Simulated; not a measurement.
# The cost of calculations on LiVSi2O6

The system is a crystal of composition LiVSi2O6. A run at the r²SCAN+U level (20 atoms, 4×4×5 k mesh) needed 7.4 s, on 6 threads of an AMD EPYC 9R45 (Zen 5). Every run below took under five minutes.

Cell: 20 atoms, space group C2/c, edges of 6.451, 6.451 and 5.308 Å, angles of 104.6°, 104.6° and 83.4°, 10.33 Å³ per atom. Single points with forces and stress, run with an electronic-structure code.

| Method | Basis | k mesh | Gap (eV) | Pressure (GPa) | Largest force (eV/Å) | Net moment (μB) | Wall time | Hardware | Notes |
| --- | --- | --- | --- | --- | --- | --- | --- | --- | --- |
| PBE+U | PAW, 420 eV | 4×4×4 | 2.31 | 7.8 | 0.359 | 4.00 | 8.7 s | 8 threads, Arm Neoverse V2 | U = 3.25 eV on V; spin-polarised; started from an earlier run; also populations |
| PBEsol | PAW with unfrozen cores, 500 eV | 4×4×5 | none | 1.6 | 0.490 | 4.00 | 3.2 min | 8 threads, Intel Xeon at 2.5 GHz (Skylake/Cascade Lake) | spin-polarised; also field gradients |
| r²SCAN+U | PAW (an earlier set), 500 eV | 4×4×5 | none | −0.2 | 1.303 | – | 7.4 s | 6 threads, AMD EPYC 9R45 (Zen 5) | U = 1 eV on V; no spin polarisation; also fields on a grid |

No ratio to PBE+U is drawn for r²SCAN+U, since the runs differ in hardware and settings.

The r²SCAN+U run was launched with `dft run input.yaml --threads 6 --pin off --max-ram 14336MiB --backend cpu --events-out ev --progress --plain --runs-dir out`.

Each time is the wall time of a single run on a host shared with other jobs, which makes it rough. The program was a development build of December 2026, and later builds may differ in speed. With spin, its times can include a search for a lower state. Gaps are read on the k mesh, which can miss the band edges. The results hold for the settings shown, and need not be converged.
